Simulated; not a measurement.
# Timings for C5H2N2: r²SCAN, CCSD(T) and more

C5H2N2 (SMILES N#CC=C=CC#N) has 9 atoms, and is taken here as neutral and with spin multiplicity 1. A run at the CCSD(T)/def2-SVP level (108 basis functions) finished in 11 s, on 2 threads of an Intel Xeon at 2.7 GHz. Every run below took under a minute.

Neighbour distances: C–N 1.16 Å, C–C 1.31 to 1.43 Å, C–H 1.10 Å. Single points, computed with an electronic-structure code. Each one ran with 2 threads of an Intel Xeon at 2.7 GHz.
- MP2 (def2-TZVPP, 245 functions; 7 frozen orbitals): 7.2 s; energy −300.54356 hartree, correlation energy −1.12069 hartree
- CCSD(T) (def2-SVP, 108 functions; 7 frozen orbitals): 11 s; energy −300.07915 hartree, correlation energy −1.00027 hartree

No cost ratio is given, since the runs differ in settings.

Another geometry was used too. Neighbour distances: C–N 1.14 Å, C–C 1.30 to 1.41 Å, C–H 1.08 Å. Single point, run with an electronic-structure code. Settings: def2-SVP (108 functions); no search from other starts. r²SCAN-D4 took 1.8 s on 2 threads of an Intel Xeon at 2.7 GHz. Result: energy −300.72304 hartree.

The CCSD(T)/def2-SVP run was launched with `dft run input.yaml --threads 2 --pin off --max-ram 4350MiB --events-out events.jsonl --progress --plain --runs-dir runs`.

Times are wall-clock times, each measured once on a host shared with other jobs, which makes it rough. The program was a development build of December 2026, and later builds may differ in speed. Unless noted, its times include a search for a lower state from other starts. The results hold for the settings shown, and need not be converged.
